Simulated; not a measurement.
# What PBE and HSE06 cost for Hf6NO16

The system is a supercell of composition Hf6NO16 with a charge of −2 per cell. A run at the HSE06 level (23 atoms, 1×1×1 shifted k mesh) needed 32 s, on one NVIDIA H100 GPU and 2 threads of an AMD EPYC 7R13 (Zen 3), building on an earlier run. Every run below took under a minute.

Cell: 23 atoms, edges of 7.192, 7.352 and 7.330 Å, angles of 58.7°, 60.8° and 60.5°, 11.91 Å³ per atom. Single points with forces, run with an electronic-structure code. Settings: a 1×1×1 shifted k mesh; spin-polarised; total moment held. Each one ran with one NVIDIA H100 GPU and 2 threads of an AMD EPYC 7R13 (Zen 3).
- PBE (plane waves to 550 eV with PAW (an earlier set)): 3.8 s; gap 0.32 eV, largest force 0.023 eV/Å, net moment 1.00 μB
- r²SCAN (plane waves to 500 eV with PAW (an earlier set)): 8.5 s; gap 0.68 eV, largest force 0.858 eV/Å, net moment 1.00 μB
- HSE06 (plane waves to 420 eV with PAW (an earlier set); started from an earlier run; also populations, field gradients and analysis of states): 32 s; gap 1.87 eV, largest force 1.784 eV/Å, net moment 1.00 μB

No ratio to PBE is drawn for r²SCAN or HSE06, since the runs differ in settings.

Times are wall-clock times, each measured once on a host shared with other jobs, which makes it rough. Other jobs may have used the GPU too. The program was a development build of December 2026, and later builds may differ in speed. With spin, its times can include a search for a lower state. Gaps lie between the cell's highest filled and lowest empty level on the k mesh. The 1×1×1 mesh is coarse, and a denser one would cost more. The results hold for the settings shown, and need not be converged.
